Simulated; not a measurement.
# What PBE and PBE0 cost for C2H8GaP

C2H8GaP has 12 atoms, and is taken here with a charge of +1 and with spin multiplicity 2. A run at the PBE0-D4/def2-TZVP level (195 basis functions) finished in 5.5 s, on 4 threads of an Arm Neoverse V2, building on an earlier run. Every run below took under ten seconds.

Neighbour distances: Ga–P 2.33 Å, Ga–C 1.97 Å, P–H 1.43 Å, C–H 1.10 Å. Single points, run with an electronic-structure code. Settings: def2-TZVP (195 functions); unrestricted; no search from other starts; started from an earlier run. Each one ran with 4 threads of an Arm Neoverse V2.
- PBE-D4: 3.4 s; energy −2346.40729 hartree
- r²SCAN-D4: 9.0 s; energy −2346.88292 hartree
- PBE0-D4: 5.5 s; energy −2346.48914 hartree

No ratio to PBE-D4 is drawn for r²SCAN-D4 or PBE0-D4, because of a start from an earlier run.

The PBE0-D4 run was launched with `dft run in.yaml --threads 4 --pin off --events-out ev --progress --plain --max-ram 3916MiB`.

Times are wall-clock times, each measured once on a host shared with other jobs, which makes it rough. The program was a development build of December 2026, and later builds may differ in speed. Results belong to these settings; their convergence is not shown here.
